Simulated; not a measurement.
# What PBE and HSE06 cost for LiAgO2

The system is a crystal of composition LiAgO2. A run at the HSE06 level (4 atoms, 8×8×4 k mesh) needed 2.2 min, on 2 threads of an Arm Neoverse V2. Every run below took under five minutes.

Cell: 4 atoms, space group C2/m, edges of 3.247, 3.247 and 5.742 Å, angles of 114.6°, 114.6° and 53.9°, 10.80 Å³ per atom. Single points with forces, stress and bands on a path, run with an electronic-structure code. Settings: no spin polarisation. Each run used 2 threads of an Arm Neoverse V2.

| Method | Basis | k mesh | Gap (eV) | Pressure (GPa) | Largest force (eV/Å) | Wall time | Notes |
| --- | --- | --- | --- | --- | --- | --- | --- |
| PBE | PAW, 420 eV | 10×10×6 | 0.66 | 4.7 | 0.280 | 5.5 s | also fields on a grid |
| r²SCAN | PAW, 500 eV | 10×10×6 | 0.89 | 0.0 | 0.002 | 11 s | also fields on a grid |
| HF | PAW, 420 eV | 8×8×4 | 9.99 | −7.6 | 2.090 | 2.5 min |  |
| HSE06 | PAW, 420 eV | 8×8×4 | 2.10 | −2.0 | 0.503 | 2.2 min |  |
| PBE0 | PAW, 420 eV | 8×8×4 | 2.83 | −2.2 | 0.523 | 2.1 min |  |

At the same numerical settings on the same kind of machine, PBE0 took about 0.85 times as long as HF. A ratio under one can come from fewer iterations or a quieter host.

The starting cell is the same as above. Relaxation of cell and atoms, run with an electronic-structure code. Settings: plane waves to 420 eV with PAW; a 6×6×4 k mesh; no spin polarisation. HSE06 took 3.1 min on 2 threads of an Arm Neoverse V2. Result: relaxed volume 10.92 Å³/atom, gap 2.23 eV.

Starting cell: 4 atoms, space group C2/m, edges of 3.330, 3.330 and 5.828 Å, angles of 115.4°, 115.4° and 53.1°, 11.34 Å³ per atom. Relaxations of cell and atoms, computed with an electronic-structure code. Settings: an 8×8×4 k mesh; no spin polarisation. Each one ran with 2 threads of an Arm Neoverse V2.

| Method | Basis | Relaxed volume (Å³/atom) | Gap (eV) | Wall time | Notes |
| --- | --- | --- | --- | --- | --- |
| PBEsol | PAW, 420 eV | 10.75 | 0.72 | 13 s |  |
| r²SCAN | PAW, 500 eV | 10.80 | 0.97 | 23 s | also fields on a grid |

No cost ratio is given, since the runs differ in settings.

The HSE06 (single point) run was launched with `dft run input.yaml --threads 2 --pin off --max-ram 2211MiB --backend cpu --events-out ev --progress --plain --runs-dir out`.

Times are wall-clock times, each measured once on a shared host, where other jobs can slow it. The program was a development build of December 2026, and later builds may differ in speed. Gaps are read on the k mesh, which can miss the band edges. Results belong to these settings; their convergence is not shown here.
